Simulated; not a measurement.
# Ba7WSn8O24 at 2 levels of theory: results, times and hardware

The system is a supercell of composition Ba7WSn8O24 with a charge of +2 per cell. A run at the HSE06 level (40 atoms, 1×1×1 shifted k mesh) needed 2.3 min, on 8 threads of an Intel Xeon Platinum 8259CL (Cascade Lake). Every run below took under five minutes.

Starting cell: 40 atoms, edges of 8.244 Å, angles of 90°, 14.01 Å³ per atom. Relaxation of the atoms, computed with an electronic-structure code. Further output: populations. Settings: plane waves to 420 eV with PAW; a 1×1×1 shifted k mesh; no spin polarisation; symmetry off. PBEsol took 2.4 min on 8 threads of an Intel Xeon Platinum 8259CL (Cascade Lake). Result: gap 1.03 eV.

Cell: 40 atoms, edges of 8.244 Å, angles of 90°, 14.01 Å³ per atom. Its atoms' positions may differ from those above. Single point with forces, populations, fields on a grid and analysis of states, run with an electronic-structure code. Settings: plane waves to 420 eV with PAW; a 1×1×1 shifted k mesh; no spin polarisation; symmetry off. HSE06 took 2.3 min on 8 threads of an Intel Xeon Platinum 8259CL (Cascade Lake). Result: gap 1.70 eV, largest force 1.229 eV/Å.

At one k point in this cell, the results of HSE06 may be off. The forces show that the atoms are well away from equilibrium.

The HSE06 run was launched with `dft run in.yaml --threads 8 --pin off --max-ram 15200MiB --runs-dir r --events-out ev --progress --plain`.

Times are wall-clock times, each measured once on a host shared with other jobs, which makes it rough. The times of the program are those of a development build of December 2026. Gaps lie between the cell's highest filled and lowest empty level on the k mesh. The 1×1×1 mesh is coarse, and a denser one would cost more. The results hold for the settings shown, and need not be converged.
